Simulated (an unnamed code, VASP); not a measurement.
# Ga4Al6As10 at 2 levels of theory: results, times and hardware

The system is an interface cell of composition Ga4Al6As10. A run at the HSE06 level (20 atoms, 4×4×1 k mesh) took 25 s in the unnamed code, on one NVIDIA H100 GPU and 4 threads of an AMD EPYC 7R13 (Zen 3).

Cell: 20 atoms, edges of 4.012, 4.012 and 28.284 Å, angles of 90°. Single point with forces, populations and analysis of states, run with the unnamed code. Settings: plane waves to 420 eV with PAW; a 4×4×1 k mesh; no spin polarisation. HSE06 took 25 s on one NVIDIA H100 GPU and 4 threads of an AMD EPYC 7R13 (Zen 3). Result: gap 1.88 eV, largest force 0.067 eV/Å.

The cell is the same as above. Single point with forces and stress, run with VASP 6.6.1. Settings: plane waves to 400 eV with PAW (Al, As, Ga_d); a 6×6×1 k mesh; no spin polarisation. PBEsol result: gap 1.10 eV, largest force 0.008 eV/Å.

The HSE06 run was launched with `dft run in.yaml --threads 4 --pin off --max-ram 42750MiB --runs-dir r --events-out ev --progress --plain --backend cuda --devices 0, --max-vram 37GiB`.

Each time is the wall time of a single run on a host shared with other jobs, which makes it rough. Other jobs may have used the GPU too. The unnamed code was a development build of December 2026, and later builds may differ in speed. Gaps lie between the cell's highest filled and lowest empty level on the k mesh. Results belong to these settings; their convergence is not shown here.
